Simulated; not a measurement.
# The cost of calculations on GaSiH3SO2

GaSiH3SO2 has 8 atoms, and is taken here as neutral and with spin multiplicity 1. A run at the CCSD(T)/def2-TZVPP level (236 basis functions) finished in 2.7 min, on 4 threads of an Arm Neoverse V2.

Neighbour distances include: Ga–S 2.20 Å, Ga–Si 2.59 Å, Ga–O 1.76 to 1.82 Å, Si–S 2.18 Å. Single points, computed with an electronic-structure code. Each run used 4 threads of an Arm Neoverse V2.

| Method | Basis | Energy (hartree) | Correlation energy (hartree) | HOMO–LUMO gap (eV) | Dipole (D) | Wall time | Notes |
| --- | --- | --- | --- | --- | --- | --- | --- |
| LDA | def2-TZVPP (236 functions) | −2758.41605 | – | 4.15 | – | 1.4 s |  |
| revPBE-D4 | def2-TZVPP (236 functions) | −2764.73476 | – | 4.34 | – | 2.3 s |  |
| B97M-V | def2-TZVPP (236 functions) | −2764.45200 | – | 4.80 | – | 10 s |  |
| r²SCAN-D4 | def2-TZVPP (236 functions) | −2764.91309 | – | 4.87 | 1.61 | 6.5 s | also forces |
| HSE06-D4 | def2-TZVPP (236 functions) | −2764.35519 | – | 5.65 | – | 4.0 s |  |
| LC-ωPBE | def2-TZVPP (236 functions) | −2764.49413 | – | 11.34 | – | 2.8 s |  |
| PBE0-D4 | def2-TZVPP (236 functions) | −2764.37610 | – | 6.42 | – | 3.8 s |  |
| B2PLYP | def2-TZVPP (236 functions) | −2764.34060 | – | – | – | 6.0 s | 21 frozen orbitals |
| MP2 | def2-QZVPP (433 functions) | −2762.80671 | −1.29697 | – | – | 21 s | 21 frozen orbitals |
| RPA@PBE | def2-TZVPP (236 functions) | −2762.89564 | −1.54320 | – | – | 7.0 s | 21 frozen orbitals |
| CCSD(T) | def2-TZVPP (236 functions) | −2762.48792 | −1.04582 | – | – | 2.7 min | 21 frozen orbitals |

At the same numerical settings on the same kind of machine, B2PLYP/def2-TZVPP took about 4.3 times as long as LDA/def2-TZVPP, RPA@PBE/def2-TZVPP about 5.0 times and CCSD(T)/def2-TZVPP about 110 times. No ratio to LDA/def2-TZVPP is drawn for r²SCAN-D4/def2-TZVPP or MP2/def2-QZVPP, since the runs differ in settings.

The CCSD(T)/def2-TZVPP run was launched with `dft run in.yaml --threads 4 --pin off --events-out ev --progress --plain --max-ram 10444MiB`.

Each time is the wall time of a single run on a host shared with other jobs, which makes it rough. The program was a development build of December 2026, and later builds may differ in speed. Unless noted, its times include a search for a lower state from other starts. Results belong to these settings; their convergence is not shown here.
